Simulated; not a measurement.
# The cost of calculations on C2H2Al

C2H2Al has 5 atoms, and is taken here with a charge of +1 and with spin multiplicity 1. A run at the r²SCAN-D4/def2-SVP level (56 basis functions) took 2.3 s, on 1 thread of an AMD EPYC (Zen 3).

Neighbour distances: C–C 1.22 Å, C–H 1.07 Å. No bond of normal length joins C2H2 and Al, which come within 2.46 Å. Single points, run with an electronic-structure code. Hardware for each run: 1 thread of an AMD EPYC (Zen 3).
- r²SCAN-D4 (def2-SVP, 56 functions; no search from other starts): 2.3 s; energy −319.25780 hartree
- HF (STO-3G, 21 functions): 0.22 s; energy −314.73386 hartree

No ratio is drawn from the two times, since the runs differ in settings.

The r²SCAN-D4/def2-SVP run was launched with `dft run input.yaml --threads 1 --pin off --max-ram 2610MiB --events-out events.jsonl --progress --plain --runs-dir runs`.

Each time is the wall time of a single run on a host shared with other jobs, which makes it rough. The program was a development build of December 2026, and later builds may differ in speed. Unless noted, its times include a search for a lower state from other starts. Results belong to these settings; their convergence is not shown here.
